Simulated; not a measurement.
The cost of calculations on PbSnS2

The system is a crystal of composition PbSnS2. A run at the HSE06 level (4 atoms, 4×4×4 k mesh) took 28 s, on 4 threads of an Arm Neoverse V1. Every run below took under a minute.

Cell: 4 atoms, space group R-3m, edges of 7.219 Å, angles of 33.6°, 25.60 Å³ per atom. Single points with forces and stress, run with an electronic-structure code. Settings: no spin polarisation.

Method  Basis        k mesh  Gap (eV)  Pressure (GPa)  Largest force (eV/Å)  Wall time  Hardware                    Notes
PBE     PAW, 420 eV  8×8×8   0.06      1.0             0.002                 6.1 s      2 threads, Arm Neoverse V2  also bands on a path
r²SCAN  PAW, 500 eV  6×6×6   0.07      0.0             0.004                 3.9 s      4 threads, Arm Neoverse V1
HSE06   PAW, 420 eV  4×4×4   0.24      −0.1            0.029                 28 s       4 threads, Arm Neoverse V1

No ratio to PBE is drawn for r²SCAN or HSE06, since the runs differ in hardware and settings.

Starting cell: 4 atoms, space group R-3m, edges of 7.262 Å, angles of 33.5°, 26.04 Å³ per atom. Relaxation of cell and atoms, computed with an electronic-structure code. Settings: plane waves to 500 eV with PAW; a 6×6×6 k mesh; no spin polarisation. r²SCAN took 21 s on 2 threads of an Arm Neoverse V2. Result: relaxed volume 25.60 Å³/atom, gap 0.07 eV.

The HSE06 run was launched with:
    dft run input.yaml --threads 4 --pin off --max-ram 3686MiB --backend cpu --events-out ev --progress --plain --runs-dir out

Times are wall-clock times, each measured once on a shared host, where other jobs can slow it. The program was a development build of December 2026, and later builds may differ in speed. Gaps are read on the k mesh, which can miss the band edges. Results belong to these settings; their convergence is not shown here.
